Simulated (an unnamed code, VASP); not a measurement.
# What r²SCAN cost for PtCu14

The system is a slab of composition PtCu14. A relaxation of the atoms at the r²SCAN level (15 atoms, 9×9×1 k mesh) took 2.8 min in the unnamed code, on 4 threads of an Intel Xeon Platinum 8488C (Sapphire Rapids).

Starting cell: 15 atoms, edges of 4.383, 4.383 and 20.265 Å, angles of 90°, 90° and 120°. Relaxation of the atoms, run with the unnamed code. Further output: fields on a grid. Settings: plane waves to 500 eV with PAW (an earlier set); a 9×9×1 k mesh; no spin polarisation. r²SCAN took 2.8 min on 4 threads of an Intel Xeon Platinum 8488C (Sapphire Rapids). Result: no gap.

Another structure of this composition, at the start: 15 atoms, edges of 4.445, 4.445 and 20.381 Å, angles of 90°, 90° and 120°. Relaxation of the atoms, run with VASP 6.6.1. Settings: plane waves to 520 eV with PAW (Cu, Pt); a 6×6×1 k mesh; no spin polarisation; PBE. Result: no gap.

The r²SCAN run was launched with `dft run input.yaml --threads 4 --pin off --max-ram 10240MiB --backend cpu --events-out ev --progress --plain --runs-dir out`.

Times are wall-clock times, each measured once on a shared host, where other jobs can slow it. The unnamed code was a development build of December 2026, and later builds may differ in speed. The results hold for the settings shown, and need not be converged.
